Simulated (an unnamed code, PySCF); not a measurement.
# How long does CCSD(T) take for C4H6ClF?

C4H6ClF (SMILES FC1CCC1Cl) has 12 atoms, and is taken here as neutral and with spin multiplicity 1. A run at the CCSD(T)/def2-SVP level (118 basis functions) took 19 s in the unnamed code, on 2 threads of an Arm Neoverse V2.

Neighbour distances: C–Cl 1.79 Å, C–F 1.37 Å, C–C 1.53 to 1.55 Å, C–H 1.10 Å. Single points, run with the unnamed code. Hardware for each run: 2 threads of an Arm Neoverse V2.

| Method | Basis | Energy (hartree) | Correlation energy (hartree) | Wall time | Notes |
| --- | --- | --- | --- | --- | --- |
| MP2 | def2-TZVPP (281 functions) | −715.09556 | −1.10736 | 9.0 s | 10 frozen orbitals |
| CCSD(T) | def2-SVP (118 functions) | −714.48214 | −0.94937 | 19 s | 10 frozen orbitals |

No ratio is drawn from the two times, since the runs differ in settings.

Another geometry was used too. Neighbour distances: C–Cl 1.77 Å, C–F 1.37 Å, C–C 1.53 to 1.54 Å, C–H 1.10 Å. NMR calculation, run with PySCF 2.14.0 (with in-house routines). Settings: pcSseg-1 (139 functions); density fitting; continuum solvent, chloroform; WP04. Result: mean C shielding 115.3 ppm, mean H shielding 28.55 ppm, HOMO–LUMO gap 8.15 eV.

Another geometry was used too. Neighbour distances: C–Cl 1.77 Å, C–F 1.37 Å, C–C 1.53 to 1.54 Å, C–H 1.09 Å. Single point, run with the unnamed code. Settings: def2-SVP (118 functions); no search from other starts. r²SCAN-D4 took 2.5 s on 2 threads of an Arm Neoverse V2. Result: energy −715.54723 hartree, HOMO–LUMO gap 7.13 eV.

The CCSD(T)/def2-SVP run was launched with `dft run input.yaml --threads 2 --pin off --max-ram 5220MiB --events-out events.jsonl --progress --plain --runs-dir runs`.

Times are wall-clock times, each measured once on a host shared with other jobs, which makes it rough. The unnamed code was a development build of December 2026, and later builds may differ in speed. Unless noted, its times include a search for a lower state from other starts. The results hold for the settings shown, and need not be converged.
